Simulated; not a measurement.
# Timings for CH2MgTe: PBE0 and CCSD(T)

CH2MgTe (SMILES [CH2]1[Mg][Te]1) has 5 atoms, and is taken here as neutral and with spin multiplicity 3, which need not be its ground state. A run at the CCSD(T)/def2-TZVPP level (141 basis functions) needed 2.1 min, on 2 threads of an Intel Xeon at 2.7 GHz. Every run below took under five minutes.

Neighbour distances: Mg–Te 2.85 Å, C–Te 2.09 Å, Mg–C 2.30 Å, C–H 1.09 Å. Single points, run with an electronic-structure code. Settings: unrestricted; core potential. Each run used 2 threads of an Intel Xeon at 2.7 GHz.

| Method | Basis | Energy (hartree) | Correlation energy (hartree) | Dipole (D) | Wall time | Notes |
| --- | --- | --- | --- | --- | --- | --- |
| PBE0 | def2-TZVPD (149 functions) | −507.23891 | – | 2.21 | 7.2 s | also forces |
| CCSD(T) | def2-TZVPP (141 functions) | −506.45139 | −0.82071 | – | 2.1 min | 6 frozen orbitals |

No ratio is drawn from the two times, since the runs differ in settings.

The CCSD(T)/def2-TZVPP run was launched with `dft run input.yaml --threads 2 --pin off --max-ram 4350MiB --events-out events.jsonl --progress --plain --runs-dir runs`.

Times are wall-clock times, each measured once on a shared host, where other jobs can slow it. The program was a development build of December 2026, and later builds may differ in speed. Unless noted, its times include a search for a lower state from other starts. Results belong to these settings; their convergence is not shown here.
